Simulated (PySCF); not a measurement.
Timings for C4H10O2Si2: HCTH407, PBE0 and more

C4H10O2Si2 (SMILES CCO[SiH2]C#C[SiH2]O) has 18 atoms, and is taken here as neutral and with spin multiplicity 1. A TDDFT calculation at the PBE0/def2-SVPD level (254 basis functions) finished in 42 s in PySCF, on 1 thread of an Arm Neoverse V2. Every run below took under a minute.

Neighbour distances include: Si–O 1.62 to 1.63 Å, Si–C 1.86 Å, C–O 1.40 Å, C–C 1.21 to 1.52 Å. TDDFT calculations with polarisability, computed with PySCF 2.14.0 (with in-house routines). Settings: density fitting. Each one ran with 1 thread of an Arm Neoverse V2.

Method   Basis                      Lowest singlet excitation (eV)  HOMO–LUMO gap (eV)  Wall time  Notes
HCTH407  pcseg-1 (170 functions)    5.21                            5.16                28 s       6 singlets and 2 triplets; Tamm–Dancoff
KT3      pcseg-1 (170 functions)    5.23                            5.19                26 s       6 singlets; Tamm–Dancoff
PBE0     def2-SVPD (254 functions)  5.55                            7.29                42 s       6 singlets and 2 triplets

No ratio to HCTH407/pcseg-1 is drawn for PBE0/def2-SVPD, since the runs differ in settings.

Times are wall-clock times, each measured once on a host shared with other jobs, which makes it rough. The results hold for the settings shown, and need not be converged.
